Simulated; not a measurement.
# What PBE and CCSD(T) cost for GeH3Se

GeH3Se has 5 atoms, and is taken here with a charge of +1 and with spin multiplicity 1. A run at the CCSD(T)/def2-TZVPP level (138 basis functions) finished in 23 s, on 2 threads of an Arm Neoverse V1.

Neighbour distances: Ge–Se 2.07 Å, Ge–H 1.52 Å, H–H 0.76 Å. No bond of normal length joins GeHSe and H2, which come within 2.51 Å. Single points, computed with an electronic-structure code. Settings: def2-TZVPP (138 functions). Each run used 2 threads of an Arm Neoverse V1.

| Method | Energy (hartree) | Correlation energy (hartree) | HOMO–LUMO gap (eV) | Wall time | Notes |
| --- | --- | --- | --- | --- | --- |
| PBE-D4 | −4479.35484 | – | – | 1.4 s |  |
| r²SCAN-D4 | −4480.00329 | – | – | 3.1 s |  |
| B3LYP-D4 | −4480.11841 | – | – | 2.0 s |  |
| PBE0-D4 | −4479.47716 | – | 5.16 | 2.1 s |  |
| ωB97M-V | −4479.76025 | – | – | 7.0 s |  |
| CCSD(T) | −4477.19212 | −0.55593 | – | 23 s | 18 frozen orbitals |

On like hardware and at like settings, r²SCAN-D4 took about 2.3 times as long as PBE-D4, ωB97M-V about 5.2 times and CCSD(T) about 17 times.

The CCSD(T) run was launched with `dft run in.yaml --threads 2 --pin off --events-out ev --progress --plain --max-ram 4352MiB`.

Each time is the wall time of a single run on a host shared with other jobs, which makes it rough. The times of the program are those of a development build of December 2026. Unless noted, its times include a search for a lower state from other starts. The results hold for the settings shown, and need not be converged.
